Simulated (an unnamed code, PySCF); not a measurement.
# SiNH2OCl2 at 12 levels of theory: results, times and hardware

SiNH2OCl2 (SMILES N[Si]([O])(Cl)Cl) has 7 atoms, and is taken here as neutral and with spin multiplicity 2. A run at the CCSD(T)/def2-TZVPP level (216 basis functions) took 11 s in the unnamed code, on one NVIDIA H100 GPU and 2 threads of an AMD EPYC 7R13 (Zen 3).

Neighbour distances: Si–Cl 2.03 Å, Si–O 1.62 Å, Si–N 1.71 Å, N–H 1.01 Å. Single points, computed with the unnamed code. Settings: unrestricted.

| Method | Basis | Energy (hartree) | Correlation energy (hartree) | Dipole (D) | Wall time | Hardware | Notes |
| --- | --- | --- | --- | --- | --- | --- | --- |
| PBE-D4 | def2-TZVPP (216 functions) | −1340.62860 | – | 3.40 | 7.0 s | 2 threads, AMD EPYC 7R13 (Zen 3) | also forces |
| r²SCAN-D4 | def2-TZVPP (216 functions) | −1341.14289 | – | 3.13 | 15 s | 2 threads, AMD EPYC 7R13 (Zen 3) | also forces |
| B3LYP-D4 | def2-TZVPP (216 functions) | −1341.34432 | – | 2.97 | 13 s | 2 threads, AMD EPYC 7R13 (Zen 3) | also forces |
| PBE0-D4 | def2-TZVPP (216 functions) | −1340.72471 | – | – | 12 s | 2 threads, AMD EPYC 7R13 (Zen 3) |  |
| ωB97M-V | def2-TZVPP (216 functions) | −1341.18321 | – | 2.47 | 52 s | 2 threads, AMD EPYC 7R13 (Zen 3) | also forces |
| B2PLYP | def2-TZVPP (216 functions) | −1340.81349 | – | – | 24 s | 2 threads, AMD EPYC 7R13 (Zen 3) | 17 frozen orbitals |
| MP2 | def2-QZVPP (384 functions) | −1339.65646 | −0.96723 | – | 5.5 s | 1 × NVIDIA H100 + 2 threads, AMD EPYC 7R13 (Zen 3) | 17 frozen orbitals |
| CCSD(T) | def2-TZVPP (216 functions) | −1339.62505 | −0.97691 | – | 11 s | 1 × NVIDIA H100 + 2 threads, AMD EPYC 7R13 (Zen 3) | 17 frozen orbitals |

No ratio to PBE-D4/def2-TZVPP is drawn for the higher levels, because of different hardware or settings or searches for a lower state.

Neighbour distances: Si–Cl 2.03 Å, Si–O 1.62 Å, Si–N 1.71 Å, N–H 1.01 Å. Single points, computed with PySCF 2.14.0. Settings: unrestricted. Each one ran with 1 thread of an Intel Xeon Platinum 8488C (Sapphire Rapids).

| Method | Basis | Energy (hartree) | Dipole (D) | Notes |
| --- | --- | --- | --- | --- |
| BP86 | 6-311G** (126 functions) | −1341.35304 | 3.71 | also forces |
| TPSS | 6-31G (61 functions) | −1341.04080 | 3.99 | also forces |
| HF | def2-SVP (92 functions) | −1338.05025 | 1.88 | also forces |
| PBE0 | def2-SVP (92 functions) | −1340.12392 | 2.93 | also forces |
| B2PLYP | def2-TZVP (185 functions) | −1340.80738 | – | 17 frozen orbitals |

Neighbour distances at the start: Si–Cl 2.08 to 2.09 Å, Si–O 1.52 Å, Si–N 1.74 Å, N–H 1.01 Å. Geometry optimisation, computed with the unnamed code. Settings: def2-TZVP (185 functions); unrestricted. PBE0-D4 took 96 s on one NVIDIA H100 GPU and 2 threads of an AMD EPYC 7R13 (Zen 3). Result: energy −1340.72279 hartree, dipole 2.82 D.

The CCSD(T)/def2-TZVPP run was launched with `dft run in.yaml --threads 2 --pin off --events-out ev --progress --plain --max-ram 31744MiB --backend cuda --devices 0, --max-vram 18GiB`.

Times are wall-clock times, each measured once on a shared host, where other jobs can slow it. Other jobs may have used the GPU too. The times of the unnamed code are those of a development build of December 2026. Unless noted, its times include a search for a lower state from other starts. The results hold for the settings shown, and need not be converged.
